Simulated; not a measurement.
# The cost of calculations on AlSiH2TeF

AlSiH2TeF (SMILES [F][AlH2-][Si+]=[Te]) has 6 atoms, and is taken here as neutral and with spin multiplicity 1. A run at the r²SCAN-D4/def2-SVP level (86 basis functions) took 3.9 s, on 1 thread of an Intel Xeon at 2.5 GHz (Skylake/Cascade Lake). Every run below took under ten seconds.

Neighbour distances: Si–Te 2.35 Å, Al–Si 2.51 Å, Al–F 1.66 Å, Al–H 1.56 Å. Single points, computed with an electronic-structure code. Hardware for each run: 1 thread of an Intel Xeon at 2.5 GHz (Skylake/Cascade Lake).
- r²SCAN-D4 (def2-SVP, 86 functions; no search from other starts; core potential): 3.9 s; energy −900.79590 hartree
- HF (STO-3G, 52 functions): 1.7 s; energy −7170.94720 hartree

No cost ratio is given, since the runs differ in settings.

The r²SCAN-D4/def2-SVP run was launched with `dft run input.yaml --threads 1 --pin off --max-ram 2610MiB --events-out events.jsonl --progress --plain --runs-dir runs`.

Each time is the wall time of a single run on a host shared with other jobs, which makes it rough. The program was a development build of December 2026, and later builds may differ in speed. Unless noted, its times include a search for a lower state from other starts. Results belong to these settings; their convergence is not shown here.
